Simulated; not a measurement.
How long does CCSD(T) take for C3H8FGa?

C3H8FGa (SMILES C[CH2][Ga]([CH3])[F]) has 13 atoms, and is taken here as neutral and with spin multiplicity 1. A run at the CCSD(T)/def2-SVP level (128 basis functions) finished in 22 s, on 2 threads of an Intel Xeon Platinum 8488C (Sapphire Rapids). Every run below took under a minute.

Neighbour distances: Ga–F 1.77 Å, Ga–C 1.95 to 1.96 Å, C–C 1.53 Å, C–H 1.10 to 1.11 Å. Single points, computed with an electronic-structure code. Each one ran with 2 threads of an Intel Xeon Platinum 8488C (Sapphire Rapids).

Method   Basis                       Energy (hartree)  Correlation energy (hartree)  Wall time  Notes
MP2      def2-TZVPP (284 functions)  −2142.10585       −1.01556                      9.3 s      13 frozen orbitals
CCSD(T)  def2-SVP (128 functions)    −2141.48526       −0.89970                      22 s       13 frozen orbitals

No cost ratio is given, since the runs differ in settings.

Another geometry was used too. Neighbour distances: Ga–F 1.78 Å, Ga–C 2.05 to 2.07 Å, C–C 1.53 Å, C–H 1.09 to 1.10 Å. Single point, computed with an electronic-structure code. Settings: def2-SVP (128 functions); no search from other starts. r²SCAN-D4 took 1.7 s on 2 threads of an Intel Xeon Platinum 8488C (Sapphire Rapids). Result: energy −2143.33844 hartree, HOMO–LUMO gap 5.27 eV.

The CCSD(T)/def2-SVP run was launched with:
    dft run input.yaml --threads 2 --pin off --max-ram 5220MiB --events-out events.jsonl --progress --plain --runs-dir runs

Times are wall-clock times, each measured once on a host shared with other jobs, which makes it rough. The times of the program are those of a development build of December 2026. Unless noted, its times include a search for a lower state from other starts. The results hold for the settings shown, and need not be converged.
